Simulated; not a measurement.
# The cost of calculations on C6H5ClS

C6H5ClS (SMILES ClC=Cc1cccs1) has 13 atoms, and is taken here as neutral and with spin multiplicity 1. A run at the r²SCAN-D4/def2-SVP level (145 basis functions) needed 1.9 s, on 4 threads of an Arm Neoverse V2.

Neighbour distances: C–Cl 1.71 Å, C–S 1.71 to 1.75 Å, C–C 1.33 to 1.43 Å, C–H 1.07 to 1.08 Å. Single points, run with an electronic-structure code. Each run used 4 threads of an Arm Neoverse V2.

| Method | Basis | Energy (hartree) | Wall time | Notes |
| --- | --- | --- | --- | --- |
| r²SCAN-D4 | def2-SVP (145 functions) | −1089.38349 | 1.9 s | no search from other starts |
| HF | STO-3G (53 functions) | −1075.03248 | 0.20 s |  |

No ratio is drawn from the two times, since the runs differ in settings.

The r²SCAN-D4/def2-SVP run was launched with `dft run input.yaml --threads 4 --pin off --max-ram 7830MiB --events-out events.jsonl --progress --plain --runs-dir runs`.

Each time is the wall time of a single run on a shared host, where other jobs can slow it. The program was a development build of December 2026, and later builds may differ in speed. Unless noted, its times include a search for a lower state from other starts. Results belong to these settings; their convergence is not shown here.
